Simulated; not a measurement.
# The cost of calculations on FeCl2

FeCl2 has 3 atoms, and is taken here as neutral and with spin multiplicity 1. A run at the CCSD(T)/def2-TZVPD level (140 basis functions) finished in 2.6 min, on 4 threads of an Intel Xeon at 2.5 GHz, building on an earlier run.

Neighbour distances: Fe–Cl 2.06 Å. Single points, run with an electronic-structure code. Settings: no search from other starts. Each run used 4 threads of an Intel Xeon at 2.5 GHz.

| Method | Basis | Energy (hartree) | Correlation energy (hartree) | HOMO–LUMO gap (eV) | Wall time | Notes |
| --- | --- | --- | --- | --- | --- | --- |
| PBE-D4 | def2-TZVPD (140 functions) | −2183.55523 | – | – | 9.5 s | started from an earlier run |
| r²SCAN-D4 | def2-TZVPD (140 functions) | −2184.07157 | – | 1.00 | 13 s | started from an earlier run |
| HF | 6-31G (53 functions) | −2181.14813 | – | 14.12 | 1.7 s |  |
| B3LYP-D4 | 6-31G (53 functions) | −2183.93834 | – | 3.73 | 3.1 s |  |
| PBE0-D4 | def2-TZVPD (140 functions) | −2183.61039 | – | 4.00 | 20 s | started from an earlier run |
| B2PLYP | def2-TZVP (119 functions) | −2183.66661 | – | – | 30 s | 15 frozen orbitals; started from an earlier run; also forces |
| MP2 | def2-TZVP (119 functions) | −2182.23579 | −0.82308 | – | 15 s | 15 frozen orbitals; started from an earlier run |
| CCSD(T) | def2-TZVPD (140 functions) | −2182.32088 | −0.90681 | – | 2.6 min | 15 frozen orbitals; started from an earlier run |

With matching settings and hardware, B3LYP-D4/6-31G took about 1.8 times as long as HF/6-31G. No ratio to HF/6-31G is drawn for the other higher levels, since the runs differ in settings. The T1 diagnostic reaches 0.052, so coupled cluster is less dependable here than usual.

The CCSD(T)/def2-TZVPD run was launched with `dft run in.yaml --threads 4 --pin off --events-out ev --progress --plain --max-ram 3916MiB`.

Times are wall-clock times, each measured once on a shared host, where other jobs can slow it. The program was a development build of December 2026, and later builds may differ in speed. Results belong to these settings; their convergence is not shown here.
